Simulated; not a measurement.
# Timings for CH6GeOS: r²SCAN and PBE0

CH6GeOS (SMILES [CH3][GeH]([OH])[SH]) has 10 atoms, and is taken here as neutral and with spin multiplicity 3, which need not be its ground state. A run at the PBE0/def2-TZVPD level (231 basis functions) took 62 s, on 2 threads of an Arm Neoverse V1. Every run below took under five minutes.

Neighbour distances include: Ge–S 2.25 Å, Ge–O 1.79 Å, Ge–C 1.95 Å, Ge–H 1.55 Å. Single point, computed with an electronic-structure code. Settings: def2-TZVPD (231 functions); unrestricted. PBE0 took 62 s on 2 threads of an Arm Neoverse V1. Result: energy −2591.52725 hartree.

Another geometry was used too. Neighbour distances include: Ge–S 2.23 Å, Ge–O 1.74 Å, Ge–C 1.98 Å, Ge–H 1.53 Å. Single point, run with an electronic-structure code. Settings: def2-SVP (108 functions); unrestricted; no search from other starts. r²SCAN-D4 took 6.0 s on 2 threads of an Arm Neoverse V1. Result: energy −2591.40433 hartree.

The PBE0/def2-TZVPD run was launched with `dft run input.yaml --threads 2 --pin off --max-ram 4350MiB --events-out events.jsonl --progress --plain --runs-dir runs`.

Each time is the wall time of a single run on a host shared with other jobs, which makes it rough. The program was a development build of December 2026, and later builds may differ in speed. Unless noted, its times include a search for a lower state from other starts. The results hold for the settings shown, and need not be converged.
